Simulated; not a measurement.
# C9H6N2: results and run times by method

C9H6N2 (SMILES C=C=Cc1cccc(C#N)n1) has 17 atoms, and is taken here as neutral and with spin multiplicity 3, which need not be its ground state. A run at the PBE0/def2-SVPD level (268 basis functions) took 15 s, on 8 threads of an Arm Neoverse V1. Every run below took under a minute.

Neighbour distances: C–N 1.16 to 1.34 Å, C–C 1.31 to 1.47 Å, C–H 1.09 to 1.10 Å. Single point, computed with an electronic-structure code. Settings: def2-SVPD (268 functions); unrestricted. PBE0 took 15 s on 8 threads of an Arm Neoverse V1. Result: energy −455.02004 hartree.

Another geometry was used too. Neighbour distances: C–N 1.15 to 1.33 Å, C–C 1.29 to 1.46 Å, C–H 1.08 Å. Single point, run with an electronic-structure code. Settings: def2-SVP (184 functions); unrestricted; no search from other starts. r²SCAN-D4 took 4.2 s on 8 threads of an Arm Neoverse V2. Result: energy −455.27932 hartree.

The PBE0/def2-SVPD run was launched with `dft run input.yaml --threads 8 --pin off --max-ram 13920MiB --events-out events.jsonl --progress --plain --runs-dir runs`.

Each time is the wall time of a single run on a host shared with other jobs, which makes it rough. The program was a development build of December 2026, and later builds may differ in speed. Unless noted, its times include a search for a lower state from other starts. Results belong to these settings; their convergence is not shown here.
